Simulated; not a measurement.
# Mg2SnS3 at 2 levels of theory: results, times and hardware

The system is a crystal of composition Mg2SnS3. A run at the r²SCAN level (6 atoms, 10×10×10 k mesh) finished in 88 s, on 1 thread of an Arm Neoverse V2.

Starting cell: 6 atoms, space group Immm, edges of 6.861 Å, angles of 144.1°, 136.2° and 57.9°, 21.70 Å³ per atom. Relaxation of cell and atoms, run with an electronic-structure code. Settings: plane waves to 420 eV with PAW; a 4×4×4 k mesh; no spin polarisation. PBE took 31 s on 1 thread of an Arm Neoverse V2. Result: relaxed volume 21.63 Å³/atom, gap 1.28 eV.

Another cell: 6 atoms, space group Immm, edges of 7.266 Å, angles of 149.1°, 138.7° and 52.5°, 21.56 Å³ per atom. Single point with forces and stress, run with an electronic-structure code. Settings: plane waves to 500 eV with PAW; a 10×10×10 k mesh; no spin polarisation. r²SCAN took 88 s on 1 thread of an Arm Neoverse V2. Result: gap 1.42 eV, pressure −1.0 GPa, largest force 0.070 eV/Å.

The r²SCAN run was launched with `dft run input.yaml --threads 1 --pin off --max-ram 2560MiB --backend cpu --events-out ev --progress --plain --runs-dir out`.

Each time is the wall time of a single run on a host shared with other jobs, which makes it rough. The program was a development build of December 2026, and later builds may differ in speed. Gaps are read on the k mesh, which can miss the band edges. Results belong to these settings; their convergence is not shown here.
